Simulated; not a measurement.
# CH7AlFNSi at 8 levels of theory: results, times and hardware

CH7AlFNSi has 12 atoms, and is taken here as neutral and with spin multiplicity 1. A run at the CCSD(T)/def2-TZVPP level (275 basis functions) took 51 s, on 4 threads of an AMD EPYC 9R45 (Zen 5). Every run below took under a minute.

Neighbour distances include: Al–Si 2.74 Å, Si–F 1.72 Å, Al–F 2.03 Å, Si–N 1.69 Å. Single points, computed with an electronic-structure code. Hardware for each run: 4 threads of an AMD EPYC 9R45 (Zen 5).

| Method | Basis | Energy (hartree) | Correlation energy (hartree) | HOMO–LUMO gap (eV) | Dipole (D) | Wall time | Notes |
| --- | --- | --- | --- | --- | --- | --- | --- |
| PBE-D4 | def2-TZVPP (275 functions) | −728.54093 | – | 5.38 | 3.50 | 1.1 s | also forces |
| r²SCAN-D4 | def2-TZVPP (275 functions) | −728.90263 | – | 6.04 | 3.53 | 1.8 s | also forces |
| PBE0-D4 | def2-TZVPP (275 functions) | −728.60745 | – | 7.40 | – | 1.3 s |  |
| ωB97M-V | def2-TZVPP (275 functions) | −728.94063 | – | 11.13 | 3.52 | 4.3 s | also forces |
| ωB97X-V | def2-TZVPP (275 functions) | −728.90383 | – | 11.63 | – | 3.1 s |  |
| B2PLYP | def2-TZVPP (275 functions) | −728.67719 | – | – | – | 2.1 s | 13 frozen orbitals |
| MP2 | def2-QZVPP (521 functions) | −727.84234 | −0.91431 | – | – | 8.5 s | 13 frozen orbitals |
| CCSD(T) | def2-TZVPP (275 functions) | −727.82351 | −0.92194 | – | – | 51 s | 13 frozen orbitals |

With matching settings and hardware, r²SCAN-D4/def2-TZVPP took about 1.6 times as long as PBE-D4/def2-TZVPP, and ωB97M-V/def2-TZVPP about 3.9 times. No ratio to PBE-D4/def2-TZVPP is drawn for the other higher levels, since the runs differ in settings.

The CCSD(T)/def2-TZVPP run was launched with `dft run in.yaml --threads 4 --pin off --events-out ev --progress --plain --max-ram 10444MiB`.

Times are wall-clock times, each measured once on a shared host, where other jobs can slow it. The program was a development build of December 2026, and later builds may differ in speed. Unless noted, its times include a search for a lower state from other starts. The results hold for the settings shown, and need not be converged.
